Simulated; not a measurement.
# Na3O2 at 3 levels of theory: results, times and hardware

Na3O2 has 5 atoms, and is taken here with a charge of −1 and with spin multiplicity 3, which need not be its ground state. A run at the PBE0-D4/def2-TZVPD level (185 basis functions) took 7.5 s, on 4 threads of an Arm Neoverse V2. Every run below took under ten seconds.

Neighbour distances: Na–Na 2.98 Å, Na–O 2.17 Å. Single points, run with an electronic-structure code. Settings: def2-TZVPD (185 functions); unrestricted; no search from other starts. Hardware for each run: 4 threads of an Arm Neoverse V2.

| Method | Energy (hartree) | Wall time | Notes |
| --- | --- | --- | --- |
| PBE-D4 | −636.92632 | 4.3 s | started from an earlier run |
| r²SCAN-D4 | −637.25449 | 9.0 s | started from an earlier run |
| PBE0-D4 | −636.93548 | 7.5 s |  |

No ratio to PBE-D4 is drawn for r²SCAN-D4 or PBE0-D4, because of different settings or a start from an earlier run. The highest filled level lies above zero in at least one run, where the extra charge is then held only by the finite basis.

The PBE0-D4 run was launched with `dft run in.yaml --threads 4 --pin off --events-out ev --progress --plain --max-ram 3916MiB`.

Times are wall-clock times, each measured once on a host shared with other jobs, which makes it rough. The program was a development build of December 2026, and later builds may differ in speed. The results hold for the settings shown, and need not be converged.
